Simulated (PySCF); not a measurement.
The cost of calculations on C4H13N3Si

C4H13N3Si (SMILES CN(C)[SiH]1NCCN1) has 21 atoms, and is taken here as neutral and with spin multiplicity 1. An NMR calculation at the PBE0/pcSseg-1 level (208 basis functions) finished in 1.9 min in PySCF, on 1 thread of an Intel Xeon at 2.5 GHz. Every run below took under five minutes.

Neighbour distances include: Si–N 1.73 to 1.74 Å, C–N 1.44 to 1.45 Å, C–C 1.53 Å, Si–H 1.50 Å. NMR calculations, run with PySCF 2.14.0 (with in-house routines). Settings: pcSseg-1 (208 functions); density fitting. Hardware for each run: 1 thread of an Intel Xeon at 2.5 GHz.

Method  Mean C shielding (ppm)  Mean H shielding (ppm)  HOMO–LUMO gap (eV)  Wall time  Notes
PBE0    142.9                   28.77                   7.26                1.9 min    also field gradients
WP04    129.3                   29.23                   6.91                1.8 min

No ratio is drawn from the two times, since the runs differ in settings.

Times are wall-clock times, each measured once on a host shared with other jobs, which makes it rough. Results belong to these settings; their convergence is not shown here.
